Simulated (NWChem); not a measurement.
CH2FN3O at 2 levels of theory: results, times and hardware

CH2FN3O has 8 atoms, and is taken here as neutral and with spin multiplicity 1. A run at the CAM-B3LYP-D3(BJ)/STO-3G level (32 basis functions) finished in 4.5 s in NWChem, on 1 thread of an AMD EPYC 9R14 (Zen 4). Every run below took under a minute.

Neighbour distances include: N–O 1.17 Å, C–F 1.33 Å, N–N 1.12 Å, C–N 1.24 Å. No bond of normal length joins N2O and CH2FN, which come within 2.44 Å. Single point, run with NWChem 7.3.0. Settings: STO-3G (32 functions). CAM-B3LYP-D3(BJ) took 4.5 s on 1 thread of an AMD EPYC 9R14 (Zen 4). Result: energy −373.12504 hartree, dipole 1.90 D.

Another geometry was used too. Neighbour distances include: N–O 1.17 Å, C–F 1.33 Å, N–N 1.12 Å, C–N 1.24 Å. No bond of normal length joins N2O and CH2FN, which come within 3.07 Å. Single point, computed with NWChem 7.3.0. Settings: 6-31G* (88 functions). B97-D took 13 s on 1 thread of an AMD EPYC 9R14 (Zen 4). Result: energy −378.31749 hartree, dipole 2.55 D.

The CAM-B3LYP-D3(BJ)/STO-3G run was launched with:
    nwchem ch2fn3o.nw > ch2fn3o.out

Each time is the wall time of a single run on a host shared with other jobs, which makes it rough. Results belong to these settings; their convergence is not shown here.
